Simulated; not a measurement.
# The cost of calculations on CrO4

CrO4 has 5 atoms, and is taken here with a charge of −2 and with spin multiplicity 3, which need not be its ground state. A run at the PBE0-D4/def2-TZVPD level (208 basis functions) needed 55 s, on 4 threads of an Arm Neoverse V2.

Neighbour distances: Cr–O 1.65 Å. Single points, computed with an electronic-structure code. Settings: def2-TZVPD (208 functions); unrestricted; no search from other starts. Hardware for each run: 4 threads of an Arm Neoverse V2.
- PBE-D4 (started from an earlier run): 28 s; energy −1345.00715 hartree
- r²SCAN-D4 (started from an earlier run): 2.9 min; energy −1345.32620 hartree
- PBE0-D4: 55 s; energy −1344.89067 hartree

No ratio to PBE-D4 is drawn for r²SCAN-D4 or PBE0-D4, because of different settings or a start from an earlier run. The highest filled level lies above zero in at least one run, where the extra charge is then held only by the finite basis.

The PBE0-D4 run was launched with `dft run in.yaml --threads 4 --pin off --events-out ev --progress --plain --max-ram 3916MiB`.

Times are wall-clock times, each measured once on a shared host, where other jobs can slow it. The program was a development build of December 2026, and later builds may differ in speed. The results hold for the settings shown, and need not be converged.
